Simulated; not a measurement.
# The cost of calculations on C5H10ClF

C5H10ClF (SMILES CC(F)C(C)CCl) has 17 atoms, and is taken here as neutral and with spin multiplicity 1. A run at the CCSD(T)/def2-SVP level (152 basis functions) needed 37 s, on 4 threads of an Arm Neoverse V2. Every run below took under a minute.

Neighbour distances: C–Cl 1.81 Å, C–F 1.40 Å, C–C 1.52 to 1.54 Å, C–H 1.10 Å. Single points, computed with an electronic-structure code. Each one ran with 4 threads of an Arm Neoverse V2.

| Method | Basis | Energy (hartree) | Correlation energy (hartree) | Wall time | Notes |
| --- | --- | --- | --- | --- | --- |
| MP2 | def2-TZVPP (368 functions) | −755.54580 | −1.31174 | 9.6 s | 11 frozen orbitals |
| CCSD(T) | def2-SVP (152 functions) | −754.88065 | −1.14225 | 37 s | 11 frozen orbitals |

No ratio is drawn from the two times, since the runs differ in settings.

Another geometry was used too. Neighbour distances: C–Cl 1.78 Å, C–F 1.39 Å, C–C 1.52 to 1.54 Å, C–H 1.09 to 1.10 Å. Single point, run with an electronic-structure code. Settings: def2-SVP (152 functions); no search from other starts. r²SCAN-D4 took 1.9 s on 4 threads of an Arm Neoverse V2. Result: energy −756.04231 hartree.

The CCSD(T)/def2-SVP run was launched with `dft run input.yaml --threads 4 --pin off --max-ram 7830MiB --events-out events.jsonl --progress --plain --runs-dir runs`.

Each time is the wall time of a single run on a shared host, where other jobs can slow it. The times of the program are those of a development build of December 2026. Unless noted, its times include a search for a lower state from other starts. Results belong to these settings; their convergence is not shown here.
